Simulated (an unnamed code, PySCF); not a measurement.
# C4H11O: results and run times by method

C4H11O (SMILES C[OH+]C(C)C) has 16 atoms, and is taken here with a charge of +1 and with spin multiplicity 1.

Neighbour distances: C–O 1.45 to 1.50 Å, C–C 1.51 Å, O–H 0.98 Å, C–H 1.09 Å. Single points, computed with the unnamed code. Hardware for each run: 2 threads of an Intel Xeon 6975P-C (Granite Rapids).

| Method | Basis | Energy (hartree) | Wall time | Notes |
| --- | --- | --- | --- | --- |
| r²SCAN-D4 | def2-SVP (125 functions) | −233.66562 | 1.2 s | no search from other starts |
| HF | STO-3G (36 functions) | −229.70154 | 0.16 s |  |

No cost ratio is given, since the runs differ in settings.

Another geometry was used too. Neighbour distances: C–O 1.46 to 1.53 Å, C–C 1.50 Å, O–H 0.97 Å, C–H 1.10 Å. NMR calculation, computed with PySCF 2.14.0 (with in-house routines). Settings: pcSseg-1 (140 functions); density fitting; PBE0. Result: mean C shielding 130.7 ppm, mean H shielding 28.27 ppm, HOMO–LUMO gap 10.15 eV.

The r²SCAN-D4/def2-SVP run was launched with `dft run input.yaml --threads 2 --pin off --max-ram 4350MiB --events-out events.jsonl --progress --plain --runs-dir runs`.

Times are wall-clock times, each measured once on a host shared with other jobs, which makes it rough. The times of the unnamed code are those of a development build of December 2026. Unless noted, its times include a search for a lower state from other starts. Results belong to these settings; their convergence is not shown here.
